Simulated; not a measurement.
# The cost of calculations on CH6O2Sn

CH6O2Sn (SMILES C[O][SnH-][OH2+]) has 10 atoms, and is taken here as neutral and with spin multiplicity 1. A run at the CCSD(T)/def2-SVP level (98 basis functions) needed 8.1 s, on 2 threads of an Arm Neoverse V2. Every run below took under ten seconds.

Neighbour distances include: Sn–O 2.09 to 2.37 Å, C–O 1.39 Å, Sn–H 1.81 Å, O–H 0.97 to 1.01 Å. Single points, computed with an electronic-structure code. Settings: core potential. Each run used 2 threads of an Arm Neoverse V2.

| Method | Basis | Energy (hartree) | Correlation energy (hartree) | Wall time | Notes |
| --- | --- | --- | --- | --- | --- |
| MP2 | def2-TZVPP (227 functions) | −405.51839 | −1.00208 | 4.2 s | 7 frozen orbitals |
| CCSD(T) | def2-SVP (98 functions) | −404.97374 | −0.69748 | 8.1 s | 7 frozen orbitals |

No ratio is drawn from the two times, since the runs differ in settings.

Another geometry was used too. Neighbour distances include: Sn–O 2.12 to 2.49 Å, C–O 1.40 Å, Sn–H 1.93 Å, O–H 0.96 to 0.97 Å. Single point, run with an electronic-structure code. Settings: def2-SVP (98 functions); no search from other starts; core potential. r²SCAN-D4 took 1.3 s on 2 threads of an Arm Neoverse V2. Result: energy −406.28207 hartree.

The CCSD(T)/def2-SVP run was launched with `dft run input.yaml --threads 2 --pin off --max-ram 4350MiB --events-out events.jsonl --progress --plain --runs-dir runs`.

Each time is the wall time of a single run on a host shared with other jobs, which makes it rough. The times of the program are those of a development build of December 2026. Unless noted, its times include a search for a lower state from other starts. The results hold for the settings shown, and need not be converged.
